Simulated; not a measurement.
# ZnSiP2 at 5 levels of theory: results, times and hardware

The system is a crystal of composition ZnSiP2. A run at the HSE06 level (4 atoms, 6×6×6 k mesh) finished in 9.1 min, on 2 threads of an Arm Neoverse N1.

Cell: 4 atoms, space group R3m, edges of 6.541 Å, angles of 33.6°, 19.12 Å³ per atom. Single points with forces and stress, run with an electronic-structure code. Settings: no spin polarisation. Each run used 2 threads of an Arm Neoverse N1.
- PBE (plane waves to 420 eV with PAW; 8×8×8 mesh; also bands on a path and fields on a grid): 19 s; no gap, pressure 2.0 GPa, largest force 0.127 eV/Å
- r²SCAN (plane waves to 500 eV with PAW; 6×6×6 mesh): 12 s; no gap, pressure 0.0 GPa, largest force 0.049 eV/Å
- HSE06 (plane waves to 420 eV with PAW; 6×6×6 mesh; also bands on a path and fields on a grid): 9.1 min; gap 0.22 eV, pressure 0.7 GPa, largest force 0.169 eV/Å
- PBE0 (plane waves to 420 eV with PAW; 6×6×6 mesh; also bands on a path and fields on a grid): 8.4 min; gap 0.87 eV, pressure 0.5 GPa, largest force 0.174 eV/Å

No ratio to PBE is drawn for r²SCAN, HSE06 or PBE0, since the runs differ in settings.

Starting cell: 4 atoms, space group R3m, edges of 6.590 Å, angles of 33.7°, 19.58 Å³ per atom. Relaxations of cell and atoms, computed with an electronic-structure code. Settings: an 8×8×8 k mesh; no spin polarisation. Hardware for each run: 2 threads of an Arm Neoverse N1.
- LDA (plane waves to 420 eV with PAW): 67 s; relaxed volume 18.42 Å³/atom, no gap
- r²SCAN (plane waves to 500 eV with PAW; also fields on a grid): 2.1 min; relaxed volume 19.12 Å³/atom, no gap

No ratio is drawn from the two times, since the runs differ in settings.

The HSE06 run was launched with `dft run input.yaml --threads 2 --pin off --max-ram 2211MiB --backend cpu --events-out ev --progress --plain --runs-dir out`.

Times are wall-clock times, each measured once on a host shared with other jobs, which makes it rough. The program was a development build of December 2026, and later builds may differ in speed. Gaps are read on the k mesh, which can miss the band edges. The results hold for the settings shown, and need not be converged.
